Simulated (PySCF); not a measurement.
# C3H7ClSi at 5 levels of theory: results, times and hardware

C3H7ClSi (SMILES C=C[SiH2]CCl) has 12 atoms, and is taken here as neutral and with spin multiplicity 1. An NMR calculation at the B3LYP/pcSseg-2 level (292 basis functions) needed 28 s in PySCF, on 1 thread of an Arm Neoverse V2. Every run below took under a minute.

Neighbour distances include: C–Cl 1.80 Å, Si–C 1.86 to 1.90 Å, C–C 1.34 Å, Si–H 1.49 to 1.50 Å. NMR calculations, computed with PySCF 2.14.0 (with in-house routines). Settings: pcSseg-2 (292 functions); density fitting. Each one ran with 1 thread of an Arm Neoverse V2.

| Method | Mean C shielding (ppm) | Mean H shielding (ppm) | HOMO–LUMO gap (eV) | Wall time |
| --- | --- | --- | --- | --- |
| KT3 | 80.7 | 26.49 | 5.11 | 38 s |
| PBE | 71.3 | 26.15 | 4.97 | 37 s |
| B3LYP | 70.7 | 26.50 | 6.76 | 28 s |
| PBE0 | 75.9 | 26.29 | 7.20 | 36 s |
| ωB97X-D | 75.8 | 26.46 | 10.85 | 47 s |

At the same numerical settings on the same kind of machine, B3LYP took about 0.77 times as long as PBE. A ratio under one can come from fewer iterations or a quieter host. No ratio to PBE is drawn for PBE0 or ωB97X-D, because of possibly different loads on the hosts.

Each time is the wall time of a single run on a host shared with other jobs, which makes it rough. The results hold for the settings shown, and need not be converged.
